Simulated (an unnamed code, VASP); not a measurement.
# The cost of calculations on Al2O3

The system is a crystal of composition Al2O3. A relaxation of cell and atoms at the r²SCAN+rVV10 level (10 atoms, 6×6×6 k mesh) needed 2.8 h in VASP, with 1 MPI rank on an AMD EPYC (Zen 5).

Starting cell: 10 atoms, space group Amm2, edges of 5.683, 5.683 and 5.645 Å, angles of 119.8°, 119.8° and 55.9°, 12.48 Å³ per atom. Relaxation of cell and atoms, run with VASP 6.6.1. Settings: plane waves to 660 eV with PAW (Al, O); a 6×6×6 k mesh; no spin polarisation. r²SCAN+rVV10 took 2.8 h with 1 MPI rank on an AMD EPYC (Zen 5). Result: relaxed volume 12.29 Å³/atom, gap 4.56 eV.

The time of r²SCAN+rVV10 includes a first relaxation with PBE, which took 19 min.

Starting cell: 10 atoms, space group Cc, edges of 4.786, 4.786 and 5.181 Å, angles of 116.9°, 116.9° and 59.7°, 8.74 Å³ per atom. Relaxation of cell and atoms, run with the unnamed code. Settings: plane waves to 420 eV with PAW; a 6×6×6 k mesh; no spin polarisation; PBEsol. Result: relaxed volume 12.48 Å³/atom, gap 4.01 eV.

Each step of the r²SCAN+rVV10 run was launched with `mpirun -np 1 vasp_std > vasp.out`.

Times are wall-clock times, each measured once on a shared host, where other jobs can slow it. The unnamed code was a development build of December 2026. Gaps are read on the k mesh, which can miss the band edges. Results belong to these settings; their convergence is not shown here.
